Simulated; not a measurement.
# Timings for GeSiH4OClF: PBE, CCSD(T) and more

GeSiH4OClF (SMILES F[SiH2][O][GeH2][Cl]) has 9 atoms, and is taken here as neutral and with spin multiplicity 1. A run at the CCSD(T)/def2-TZVPP level (250 basis functions) needed 2.2 min, on 4 threads of an Intel Xeon Platinum 8488C (Sapphire Rapids).

Neighbour distances include: Ge–Cl 2.15 Å, Ge–O 1.76 Å, Si–F 1.60 Å, Si–O 1.62 Å. Single points, computed with an electronic-structure code. Each one ran with 4 threads of an Intel Xeon Platinum 8488C (Sapphire Rapids).

| Method | Basis | Energy (hartree) | Correlation energy (hartree) | HOMO–LUMO gap (eV) | Dipole (D) | Wall time | Notes |
| --- | --- | --- | --- | --- | --- | --- | --- |
| PBE-D4 | def2-TZVPP (250 functions) | −3003.61864 | – | 6.41 | 1.86 | 1.8 s | also forces |
| r²SCAN-D4 | def2-TZVPP (250 functions) | −3004.31161 | – | 7.13 | 1.93 | 3.4 s | also forces |
| B3LYP-D4 | def2-TZVPP (250 functions) | −3004.54875 | – | 8.29 | 1.93 | 4.2 s | also forces |
| PBE0-D4 | def2-TZVPP (250 functions) | −3003.74247 | – | 8.85 | – | 2.9 s |  |
| ωB97X-V | def2-TZVPP (250 functions) | −3004.09017 | – | 13.43 | – | 6.0 s |  |
| B2PLYP | def2-TZVPP (250 functions) | −3003.73650 | – | – | – | 4.3 s | 21 frozen orbitals |
| MP2 | def2-QZVPP (463 functions) | −3002.18677 | −1.38014 | – | – | 17 s | 21 frozen orbitals |
| CCSD(T) | def2-TZVPP (250 functions) | −3001.84910 | −1.11609 | – | – | 2.2 min | 21 frozen orbitals |

With matching settings and hardware, r²SCAN-D4/def2-TZVPP took about 1.9 times as long as PBE-D4/def2-TZVPP, and B3LYP-D4/def2-TZVPP about 2.3 times. No ratio to PBE-D4/def2-TZVPP is drawn for the other higher levels, since the runs differ in settings.

The CCSD(T)/def2-TZVPP run was launched with `dft run in.yaml --threads 4 --pin off --events-out ev --progress --plain --max-ram 10444MiB`.

Each time is the wall time of a single run on a host shared with other jobs, which makes it rough. The times of the program are those of a development build of December 2026. Unless noted, its times include a search for a lower state from other starts. Results belong to these settings; their convergence is not shown here.
